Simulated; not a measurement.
# How long does CCSD(T) take for Si2H5O?

Si2H5O has 8 atoms, and is taken here with a charge of −1 and with spin multiplicity 1. A run at the CCSD(T)/def2-TZVPPD level (221 basis functions) needed 71 s, on 2 threads of an Arm Neoverse V2. Every run below took under five minutes.

Neighbour distances: Si–Si 2.33 Å, Si–O 1.70 Å, Si–H 1.52 to 1.54 Å, O–H 0.96 Å. Single points, computed with an electronic-structure code. Settings: def2-TZVPPD (221 functions). Each one ran with 2 threads of an Arm Neoverse V2.

| Method | Energy (hartree) | Correlation energy (hartree) | HOMO–LUMO gap (eV) | Wall time | Notes |
| --- | --- | --- | --- | --- | --- |
| PBE-D4 | −656.94049 | – | – | 2.5 s |  |
| r²SCAN-D4 | −657.22720 | – | – | 5.5 s |  |
| B3LYP-D4 | −657.37941 | – | – | 3.7 s |  |
| PBE0-D4 | −656.99572 | – | 3.92 | 3.6 s |  |
| ωB97M-V | −657.24024 | – | – | 13 s |  |
| CCSD(T) | −656.29506 | −0.58017 | – | 71 s | 11 frozen orbitals |

On like hardware and at like settings, r²SCAN-D4 took about 2.2 times as long as PBE-D4, ωB97M-V about 5.0 times and CCSD(T) about 28 times.

The CCSD(T) run was launched with `dft run in.yaml --threads 2 --pin off --events-out ev --progress --plain --max-ram 4352MiB`.

Times are wall-clock times, each measured once on a host shared with other jobs, which makes it rough. The times of the program are those of a development build of December 2026. Unless noted, its times include a search for a lower state from other starts. The results hold for the settings shown, and need not be converged.
